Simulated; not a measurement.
# What r²SCAN and PBE0 cost for CHAlBCl

CHAlBCl (SMILES [Al][CH]=BCl) has 5 atoms, and is taken here as neutral and with spin multiplicity 3, which need not be its ground state. A run at the PBE0/def2-TZVPD level (172 basis functions) took 9.3 s, on 1 thread of an Intel Xeon Platinum 8488C (Sapphire Rapids).

Neighbour distances: B–Cl 1.70 Å, Al–C 1.97 Å, B–C 1.38 Å, C–H 1.09 Å. Single point, run with an electronic-structure code. Settings: def2-TZVPD (172 functions); unrestricted. PBE0 took 9.3 s on 1 thread of an Intel Xeon Platinum 8488C (Sapphire Rapids). Result: energy −765.78072 hartree.

Another geometry was used too. Neighbour distances: B–Cl 1.66 Å, Al–C 1.99 Å, B–C 1.39 Å, C–H 1.09 Å. Single point, run with an electronic-structure code. Settings: def2-SVP (69 functions); unrestricted; no search from other starts. r²SCAN-D4 took 2.1 s on 1 thread of an Intel Xeon Platinum 8488C (Sapphire Rapids). Result: energy −765.71765 hartree.

The PBE0/def2-TZVPD run was launched with `dft run input.yaml --threads 1 --pin off --max-ram 2610MiB --events-out events.jsonl --progress --plain --runs-dir runs`.

Each time is the wall time of a single run on a host shared with other jobs, which makes it rough. The times of the program are those of a development build of December 2026. Unless noted, its times include a search for a lower state from other starts. Results belong to these settings; their convergence is not shown here.
